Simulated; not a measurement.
# How long does r²SCAN take for ZrO2?

The system is a periodic cell of composition ZrO2. A run at the r²SCAN level (96 atoms, 1×1×1 shifted k mesh) needed 90 s, on 7 threads of an Arm Neoverse V2. Every run below took under five minutes.

Cell: 96 atoms, space group P1, edges of 9.846, 10.006 and 10.166 Å, angles of 90°, 99.6° and 90°, 10.29 Å³ per atom. Single points with forces, populations and analysis of states, run with an electronic-structure code. Settings: a 1×1×1 shifted k mesh; no spin polarisation; symmetry off. Each one ran with 7 threads of an Arm Neoverse V2.
- PBE (plane waves to 420 eV with PAW): 62 s; gap 1.45 eV, largest force 38.674 eV/Å
- r²SCAN (plane waves to 500 eV with PAW): 90 s; gap 1.73 eV, largest force 39.119 eV/Å

No ratio is drawn from the two times, since the runs differ in settings. The forces show that the atoms are well away from equilibrium.

Times are wall-clock times, each measured once on a host shared with other jobs, which makes it rough. The program was a development build of December 2026, and later builds may differ in speed. Gaps are read on the k mesh, which can miss the band edges. The results hold for the settings shown, and need not be converged.
